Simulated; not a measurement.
C5H8GaN at 2 levels of theory: results, times and hardware

C5H8GaN (SMILES C=[C]1CC#[N+][GaH-]1[CH3]) has 15 atoms, and is taken here as neutral and with spin multiplicity 1. A run at the r²SCAN-D4/def2-SVP level (156 basis functions) took 2.6 s, on 4 threads of an Arm Neoverse V1. Every run below took under ten seconds.

Neighbour distances include: Ga–N 2.34 Å, Ga–C 2.02 to 2.08 Å, C–N 1.16 Å, C–C 1.33 to 1.54 Å. Single points, run with an electronic-structure code. Each run used 4 threads of an Arm Neoverse V1.

Method     Basis                     Energy (hartree)  Wall time  Notes
r²SCAN-D4  def2-SVP (156 functions)  −2174.29761       2.6 s      no search from other starts
HF         STO-3G (56 functions)     −2146.22426       0.34 s

No ratio is drawn from the two times, since the runs differ in settings.

The r²SCAN-D4/def2-SVP run was launched with:
    dft run input.yaml --threads 4 --pin off --max-ram 7830MiB --events-out events.jsonl --progress --plain --runs-dir runs

Each time is the wall time of a single run on a shared host, where other jobs can slow it. The times of the program are those of a development build of December 2026. Unless noted, its times include a search for a lower state from other starts. Results belong to these settings; their convergence is not shown here.
